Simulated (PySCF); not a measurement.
# How long does PBE0 take for C4H3Br2N3?

C4H3Br2N3 (SMILES Nc1ncc(Br)nc1Br) has 12 atoms, and is taken here as neutral and with spin multiplicity 1. An NMR calculation at the PBE0/pcSseg-1 level (216 basis functions) took 39 s in PySCF, on 1 thread of an Arm Neoverse V1. Every run below took under a minute.

Neighbour distances include: C–Br 1.89 to 1.90 Å, C–N 1.30 to 1.35 Å, C–C 1.40 to 1.42 Å, N–H 1.01 Å. NMR calculations, run with PySCF 2.14.0 (with in-house routines). Settings: pcSseg-1 (216 functions); density fitting. Hardware for each run: 1 thread of an Arm Neoverse V1.

| Method | Mean C shielding (ppm) | Mean H shielding (ppm) | HOMO–LUMO gap (eV) | Wall time | Notes |
| --- | --- | --- | --- | --- | --- |
| PBE0 | 37.9 | 25.12 | 4.92 | 39 s | continuum solvent, chloroform |
| ωB97X-D | 37.3 | 25.60 | 8.41 | 56 s |  |

No ratio is drawn from the two times, since the runs differ in settings.

Times are wall-clock times, each measured once on a host shared with other jobs, which makes it rough. The results hold for the settings shown, and need not be converged.
